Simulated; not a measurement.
# Timings for AlSi48C48: PBE and HSE06

The system is a supercell of composition AlSi48C48 with a charge of +1 per cell. A run at the HSE06 level (97 atoms, 1×1×1 shifted k mesh) took 15 s, on one NVIDIA GB200 GPU and 8 threads of an Arm Neoverse V2.

Cell: 97 atoms, edges of 9.234, 10.663 and 10.076 Å, angles of 90°, 10.23 Å³ per atom. Single point with forces, populations and analysis of states, computed with an electronic-structure code. Settings: plane waves to 420 eV with PAW; a 1×1×1 shifted k mesh; no spin polarisation; symmetry off. HSE06 took 15 s on one NVIDIA GB200 GPU and 8 threads of an Arm Neoverse V2. Result: largest force 0.289 eV/Å.

At one k point in this cell, the results of HSE06 may be off.

Another structure of this composition, at the start: 97 atoms, edges of 10.718, 10.718 and 10.129 Å, angles of 90°, 90° and 120°, 10.39 Å³ per atom. Relaxation of the atoms, computed with an electronic-structure code. Settings: plane waves to 420 eV with PAW (an earlier set); a 1×1×1 shifted k mesh; no spin polarisation. PBE took 49 s on 8 threads of an Arm Neoverse V2. Result: gap 0.30 eV.

The HSE06 run was launched with `dft run in.yaml --threads 8 --pin off --max-ram 118750MiB --runs-dir r --events-out ev --progress --plain --backend cuda --devices 0, --max-vram 170GiB`.

Each time is the wall time of a single run on a host shared with other jobs, which makes it rough. Other jobs may have used the GPU too. The times of the program are those of a development build of December 2026. Gaps lie between the cell's highest filled and lowest empty level on the k mesh. Results belong to these settings; their convergence is not shown here.
